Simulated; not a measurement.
# The cost of calculations on CH2AlClF

CH2AlClF has 6 atoms, and is taken here with a charge of −1 and with spin multiplicity 1. A run at the CCSD(T)/def2-TZVPPD level (210 basis functions) needed 2.5 min, on 2 threads of an Arm Neoverse V2.

Neighbour distances: Al–F 1.69 Å, Al–C 1.80 Å, Cl–H 1.30 Å, C–H 1.10 Å. No bond of normal length joins CHAlF and HCl, which come within 3.07 Å. Single points, run with an electronic-structure code. Settings: def2-TZVPPD (210 functions). Each one ran with 2 threads of an Arm Neoverse V2.

| Method | Energy (hartree) | Correlation energy (hartree) | HOMO–LUMO gap (eV) | Wall time | Notes |
| --- | --- | --- | --- | --- | --- |
| PBE-D4 | −841.38457 | – | – | 3.0 s |  |
| r²SCAN-D4 | −841.72144 | – | – | 6.5 s |  |
| B3LYP-D4 | −841.89478 | – | – | 4.2 s |  |
| PBE0-D4 | −841.42961 | – | 2.41 | 4.4 s |  |
| ωB97M-V | −841.75296 | – | – | 15 s |  |
| CCSD(T) | −840.69584 | −0.79861 | – | 2.5 min | 12 frozen orbitals |

With matching settings and hardware, r²SCAN-D4 took about 2.2 times as long as PBE-D4, ωB97M-V about 5.0 times and CCSD(T) about 50 times.

The CCSD(T) run was launched with `dft run in.yaml --threads 2 --pin off --events-out ev --progress --plain --max-ram 4352MiB`.

Times are wall-clock times, each measured once on a shared host, where other jobs can slow it. The program was a development build of December 2026, and later builds may differ in speed. Unless noted, its times include a search for a lower state from other starts. Results belong to these settings; their convergence is not shown here.
